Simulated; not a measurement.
Timings for BNOF: HF and r²SCAN

BNOF has 4 atoms, and is taken here with a charge of −1 and with spin multiplicity 1. A run at the r²SCAN-D4/def2-SVPD level (86 basis functions) took 18 s, on 1 thread of an AMD EPYC (Zen 3). Every run below took under a minute.

Neighbour distances: N–O 1.39 Å, B–F 1.41 Å, B–O 1.35 Å. Single points, computed with an electronic-structure code. Hardware for each run: 1 thread of an AMD EPYC (Zen 3).

Method     Basis                     Energy (hartree)  Wall time  Notes
r²SCAN-D4  def2-SVPD (86 functions)  −254.21802        18 s       no search from other starts
HF         STO-3G (20 functions)     −249.63678        1.3 s

No cost ratio is given, since the runs differ in settings.

The r²SCAN-D4/def2-SVPD run was launched with:
    dft run input.yaml --threads 1 --pin off --max-ram 2610MiB --events-out events.jsonl --progress --plain --runs-dir runs

Times are wall-clock times, each measured once on a host shared with other jobs, which makes it rough. The times of the program are those of a development build of December 2026. Unless noted, its times include a search for a lower state from other starts. Results belong to these settings; their convergence is not shown here.
